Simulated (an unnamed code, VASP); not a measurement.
# How long does HSE06 take for Si24O48Cl?

The system is a supercell of composition Si24O48Cl with a charge of +1 per cell. A run at the HSE06 level (73 atoms, 1×1×1 k mesh) took 63 s in the unnamed code, on 8 threads of an Intel Xeon at 2.7 GHz, building on an earlier run.

Cell: 73 atoms, edges of 10.042, 10.042 and 11.019 Å, angles of 90°, 90° and 120°, 13.18 Å³ per atom. Single points with forces, computed with the unnamed code. Settings: a 1×1×1 k mesh; no spin polarisation. Hardware for each run: 8 threads of an Intel Xeon at 2.7 GHz.

| Method | Basis | Gap (eV) | Largest force (eV/Å) | Wall time | Notes |
| --- | --- | --- | --- | --- | --- |
| PBE | PAW (an earlier set), 420 eV | 3.09 | 0.034 | 3.5 s | started from an earlier run |
| r²SCAN | PAW (an earlier set), 500 eV | 3.49 | 0.409 | 13 s |  |
| HSE06 | PAW (an earlier set), 420 eV | 4.87 | 0.505 | 63 s | started from an earlier run; also populations and analysis of states |

No ratio to PBE is drawn for r²SCAN or HSE06, since the runs differ in settings. From PBE to HSE06 the gap goes from 3.09 to 4.87 eV.

The cell is the same as above. Single points with forces and stress, computed with VASP 6.6.1. Settings: plane waves to 520 eV with PAW (Cl, O, Si); a 1×1×1 k mesh; no spin polarisation.

| Method | Largest force (eV/Å) | Hardware | Notes |
| --- | --- | --- | --- |
| PBE | 0.055 | 1 MPI rank, Intel Xeon | also fields on a grid |
| HSE06 | 0.531 | 1 × NVIDIA H100 + 4 MPI ranks, AMD EPYC 7R13 (Zen 3) | PRECFOCK = Fast |

The HSE06 (unnamed code) run was launched with `dft run input.yaml --threads 8 --pin off --max-ram 19783MiB --backend cpu --events-out ev --progress --plain --runs-dir out`.

Times are wall-clock times, each measured once on a shared host, where other jobs can slow it. The times of the unnamed code are those of a development build of December 2026. Gaps lie between the cell's highest filled and lowest empty level on the k mesh. The 1×1×1 mesh is coarse, and a denser one would cost more. The results hold for the settings shown, and need not be converged.
